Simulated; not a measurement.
# In3As3: results and run times by method

In3As3 has 6 atoms, and is taken here as neutral and with spin multiplicity 3, which need not be its ground state. A run at the PBE0-D4/def2-TZVP level (294 basis functions) finished in 28 s, on 4 threads of an Intel Xeon Platinum 8488C (Sapphire Rapids). Every run below took under a minute.

Neighbour distances: In–In 3.25 Å, In–As 2.83 to 3.00 Å, As–As 2.42 to 2.61 Å. Single points, computed with an electronic-structure code. Settings: def2-TZVP (294 functions); unrestricted; no search from other starts; core potential. Each one ran with 4 threads of an Intel Xeon Platinum 8488C (Sapphire Rapids).
- PBE-D4 (started from an earlier run): 9.0 s; energy −7277.24975 hartree
- r²SCAN-D4 (started from an earlier run): 19 s; energy −7278.39905 hartree
- PBE0-D4: 28 s; energy −7277.41332 hartree

No ratio to PBE-D4 is drawn for r²SCAN-D4 or PBE0-D4, because of different settings or a start from an earlier run.

The PBE0-D4 run was launched with `dft run in.yaml --threads 4 --pin off --events-out ev --progress --plain --max-ram 6963MiB`.

Times are wall-clock times, each measured once on a host shared with other jobs, which makes it rough. The times of the program are those of a development build of December 2026. Results belong to these settings; their convergence is not shown here.
